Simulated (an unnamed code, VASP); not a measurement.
# C6H12O6 at 2 levels of theory: results, times and hardware

The system is a disordered cell of composition C6H12O6. A relaxation of the atoms at the r²SCAN level (24 atoms, 1×1×1 k mesh) needed 3.0 min in the unnamed code, on 1 thread of an Arm Neoverse V2.

Starting cell: 24 atoms, edges of 7.153 Å, angles of 90°, 15.25 Å³ per atom. Relaxation of the atoms, run with the unnamed code. Settings: plane waves to 500 eV with PAW; a 1×1×1 k mesh; no spin polarisation. r²SCAN took 3.0 min on 1 thread of an Arm Neoverse V2. Result: gap 3.68 eV.

Cell: 24 atoms, edges of 7.153 Å, angles of 90°, 15.25 Å³ per atom. Its atoms' positions may differ from those above. Single point with forces and stress, computed with VASP 6.6.1. Settings: plane waves to 520 eV with PAW (C, H, O); a 1×1×1 k mesh; no spin polarisation; PBE-D3(BJ), with 1 MPI rank on an AMD EPYC 7R43 (Zen 3). Result: pressure 0.4 GPa, largest force 0.741 eV/Å.

The forces show that the atoms are well away from equilibrium.

The r²SCAN run was launched with `dft run input.yaml --threads 1 --pin off --max-ram 3072MiB --backend cpu --events-out ev --progress --plain --runs-dir out`.

Times are wall-clock times, each measured once on a shared host, where other jobs can slow it. The unnamed code was a development build of December 2026, and later builds may differ in speed. Gaps lie between the cell's highest filled and lowest empty level on the k mesh. The 1×1×1 mesh is coarse, and a denser one would cost more. The results hold for the settings shown, and need not be converged.
